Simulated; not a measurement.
# C3H9GaSSiSn: results and run times by method

C3H9GaSSiSn has 16 atoms, and is taken here with a charge of +1 and with spin multiplicity 2. A run at the HSE06/def2-SVPD level (253 basis functions) finished in 68 s, on 2 threads of an AMD EPYC 7R13 (Zen 3).

Neighbour distances include: Ga–Sn 2.69 Å, Sn–S 2.61 Å, Sn–Si 3.12 Å, Sn–C 2.06 Å. The geometry need not be a minimum. Single point with forces, run with an electronic-structure code. Settings: def2-SVPD (253 functions); unrestricted; core potential. HSE06 took 68 s on 2 threads of an AMD EPYC 7R13 (Zen 3). Result: energy −2944.91486 hartree.

Another geometry was used too. Neighbour distances include: Ga–Sn 2.63 Å, Sn–S 2.52 Å, Sn–Si 2.92 Å, Sn–C 2.29 Å. The geometry need not be a minimum. Single point with forces, run with an electronic-structure code. Settings: def2-SVP (181 functions); unrestricted; core potential. PBE-D3(BJ) took 23 s on 2 threads of an AMD EPYC 7R13 (Zen 3). Result: energy −2944.73757 hartree.

The HSE06/def2-SVPD run was launched with `dft run in.yaml --threads 2 --pin off --events-out ev --progress --plain --max-ram 22528MiB --backend cpu`.

Each time is the wall time of a single run on a shared host, where other jobs can slow it. The program was a development build of December 2026, and later builds may differ in speed. Unless noted, its times include a search for a lower state from other starts. The results hold for the settings shown, and need not be converged.
